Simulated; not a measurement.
# How long does CCSD(T) take for GeSiH2Cl?

GeSiH2Cl (SMILES Cl[Si]=[GeH2]) has 5 atoms, and is taken here as neutral and with spin multiplicity 2. A run at the CCSD(T)/def2-SVP level (78 basis functions) needed 26 s, on 1 thread of an Intel Xeon at 2.5 GHz (Skylake/Cascade Lake). Every run below took under a minute.

Neighbour distances: Ge–Si 2.39 Å, Si–Cl 2.13 Å, Ge–H 1.55 Å. Single points, computed with an electronic-structure code. Settings: unrestricted. Each one ran with 1 thread of an Intel Xeon at 2.5 GHz (Skylake/Cascade Lake).

| Method | Basis | Energy (hartree) | Correlation energy (hartree) | Wall time | Notes |
| --- | --- | --- | --- | --- | --- |
| MP2 | def2-TZVPP (160 functions) | −2825.49279 | −0.52571 | 48 s | 19 frozen orbitals |
| CCSD(T) | def2-SVP (78 functions) | −2824.91485 | −0.47370 | 26 s | 19 frozen orbitals |

No ratio is drawn from the two times, since the runs differ in settings.

Another geometry was used too. Neighbour distances: Ge–Si 2.39 Å, Si–Cl 2.04 Å, Ge–H 1.59 to 1.61 Å. Single point, run with an electronic-structure code. Settings: def2-SVP (78 functions); unrestricted; no search from other starts. r²SCAN-D4 took 7.5 s on 1 thread of an Intel Xeon at 2.5 GHz (Skylake/Cascade Lake). Result: energy −2827.30426 hartree.

The CCSD(T)/def2-SVP run was launched with `dft run input.yaml --threads 1 --pin off --max-ram 2610MiB --events-out events.jsonl --progress --plain --runs-dir runs`.

Times are wall-clock times, each measured once on a shared host, where other jobs can slow it. The times of the program are those of a development build of December 2026. Unless noted, its times include a search for a lower state from other starts. The results hold for the settings shown, and need not be converged.
